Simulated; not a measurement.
# CHAlNSe at 2 levels of theory: results, times and hardware

CHAlNSe (SMILES [N]=[C]1[AlH][Se]1) has 5 atoms, and is taken here as neutral and with spin multiplicity 2. A run at the r²SCAN-D4/def2-SVP level (83 basis functions) needed 6.0 s, on 1 thread of an Arm Neoverse V1. Every run below took under ten seconds.

Neighbour distances include: Al–Se 2.41 Å, C–Se 1.80 Å, Al–C 2.40 Å, C–N 1.15 Å. Single points, computed with an electronic-structure code. Settings: unrestricted. Hardware for each run: 1 thread of an Arm Neoverse V1.
- r²SCAN-D4 (def2-SVP, 83 functions; no search from other starts): 6.0 s; energy −2736.87454 hartree
- HF (STO-3G, 38 functions): 1.6 s; energy −2704.25898 hartree

No ratio is drawn from the two times, since the runs differ in settings.

The r²SCAN-D4/def2-SVP run was launched with `dft run input.yaml --threads 1 --pin off --max-ram 2610MiB --events-out events.jsonl --progress --plain --runs-dir runs`.

Each time is the wall time of a single run on a host shared with other jobs, which makes it rough. The program was a development build of December 2026, and later builds may differ in speed. Unless noted, its times include a search for a lower state from other starts. The results hold for the settings shown, and need not be converged.
